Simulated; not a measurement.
# The cost of calculations on C6H12O4Si

C6H12O4Si has 23 atoms, and is taken here as neutral and with spin multiplicity 3, which need not be its ground state. A run at the PBE0-D4/def2-TZVP level (419 basis functions) needed 60 s, on 4 threads of an Arm Neoverse V2. Every run below took under five minutes.

Neighbour distances include: Si–O 1.71 Å, Si–C 1.85 Å, C–O 1.21 to 1.35 Å, C–C 1.50 Å. Single points, run with an electronic-structure code. Settings: def2-TZVP (419 functions); unrestricted; no search from other starts. Each one ran with 4 threads of an Arm Neoverse V2.

| Method | Energy (hartree) | Wall time | Notes |
| --- | --- | --- | --- |
| PBE-D4 | −825.70081 | 43 s | started from an earlier run |
| r²SCAN-D4 | −826.16138 | 33 s | started from an earlier run |
| PBE0-D4 | −825.74914 | 60 s |  |

No ratio to PBE-D4 is drawn for r²SCAN-D4 or PBE0-D4, because of different settings or a start from an earlier run.

The PBE0-D4 run was launched with `dft run in.yaml --threads 4 --pin off --events-out ev --progress --plain --max-ram 6963MiB`.

Each time is the wall time of a single run on a host shared with other jobs, which makes it rough. The times of the program are those of a development build of December 2026. The results hold for the settings shown, and need not be converged.
